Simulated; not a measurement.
# How long does HSE06 take for Si15C16?

The system is a supercell of composition Si15C16 with a charge of −1 per cell. A run at the HSE06 level (31 atoms, 1×1×1 shifted k mesh) took 23 s, on one NVIDIA H100 GPU and 2 threads of an AMD EPYC 7R13 (Zen 3), building on an earlier run. Every run below took under a minute.

Cell: 31 atoms, edges of 7.586 Å, angles of 109.5°, 10.84 Å³ per atom. Single points with forces, run with an electronic-structure code. Settings: a 1×1×1 shifted k mesh; spin-polarised; total moment held. Hardware for each run: one NVIDIA H100 GPU and 2 threads of an AMD EPYC 7R13 (Zen 3).

| Method | Basis | Gap (eV) | Largest force (eV/Å) | Net moment (μB) | Wall time | Notes |
| --- | --- | --- | --- | --- | --- | --- |
| PBE | PAW (an earlier set), 550 eV | 1.04 | 0.004 | 3.00 | 1.7 s |  |
| r²SCAN | PAW (an earlier set), 500 eV | 1.70 | 0.071 | 3.00 | 2.0 s |  |
| HSE06 | PAW (an earlier set), 420 eV | – | 0.092 | – | 23 s | started from an earlier run; also populations, field gradients and analysis of states |

No ratio to PBE is drawn for r²SCAN or HSE06, since the runs differ in settings. At one k point in this cell, the results of HSE06 may be off.

Times are wall-clock times, each measured once on a shared host, where other jobs can slow it. Other jobs may have used the GPU too. The times of the program are those of a development build of December 2026. With spin, its times can include a search for a lower state. Gaps lie between the cell's highest filled and lowest empty level on the k mesh. The 1×1×1 mesh is coarse, and a denser one would cost more. The results hold for the settings shown, and need not be converged.
